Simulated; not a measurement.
# What r²SCAN and PBE0 cost for CH5CuSi

CH5CuSi (SMILES C[SiH2][Cu]) has 8 atoms, and is taken here as neutral and with spin multiplicity 3, which need not be its ground state. A run at the PBE0/def2-TZVPD level (173 basis functions) finished in 18 s, on 2 threads of an Arm Neoverse V1. Every run below took under a minute.

Neighbour distances: Cu–Si 2.24 Å, Si–C 1.90 Å, Si–H 1.50 Å, C–H 1.10 Å. Single point, computed with an electronic-structure code. Settings: def2-TZVPD (173 functions); unrestricted. PBE0 took 18 s on 2 threads of an Arm Neoverse V1. Result: energy −1970.63771 hartree.

Another geometry was used too. Neighbour distances: Cu–Si 2.26 Å, Si–C 1.92 Å, Si–H 1.49 Å, C–H 1.09 Å. Single point, computed with an electronic-structure code. Settings: def2-SVP (88 functions); unrestricted; no search from other starts. r²SCAN-D4 took 3.6 s on 2 threads of an Arm Neoverse V1. Result: energy −1970.59794 hartree.

The PBE0/def2-TZVPD run was launched with `dft run input.yaml --threads 2 --pin off --max-ram 4350MiB --events-out events.jsonl --progress --plain --runs-dir runs`.

Times are wall-clock times, each measured once on a shared host, where other jobs can slow it. The program was a development build of December 2026, and later builds may differ in speed. Unless noted, its times include a search for a lower state from other starts. Results belong to these settings; their convergence is not shown here.
